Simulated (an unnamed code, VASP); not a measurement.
The cost of calculations on ScMn2

The system is a crystal of composition ScMn2. A run at the r²SCAN level (6 atoms, 8×8×8 k mesh) took 8.8 min in VASP, with 1 MPI rank on an AMD EPYC 7R13 (Zen 3).

Starting cell: 6 atoms, space group Fd-3m, edges of 4.953 Å, angles of 60°, 14.32 Å³ per atom. Relaxation of cell and atoms, run with the unnamed code. Settings: plane waves to 420 eV with PAW; a 5×5×5 k mesh; no spin polarisation; PBE. Result: relaxed volume 13.91 Å³/atom, no gap.

Another cell: 6 atoms, space group Fd-3m, edges of 4.972 Å, angles of 60°, 14.48 Å³ per atom. Single point with fields on a grid, computed with VASP 6.6.1. Settings: plane waves to 550 eV with PAW (Mn_pv, Sc_sv); an 8×8×8 k mesh; no spin polarisation. r²SCAN took 8.8 min with 1 MPI rank on an AMD EPYC 7R13 (Zen 3). Result: no gap, pressure −9.1 GPa.

The time of r²SCAN includes a first step with PBE, which took 2.1 min. A busy host probably lengthened the run of r²SCAN.

Each step of the r²SCAN run was launched with:
    mpirun -np 1 vasp_std > vasp.out

Each time is the wall time of a single run on a shared host, where other jobs can slow it. The unnamed code was a development build of December 2026. The results hold for the settings shown, and need not be converged.
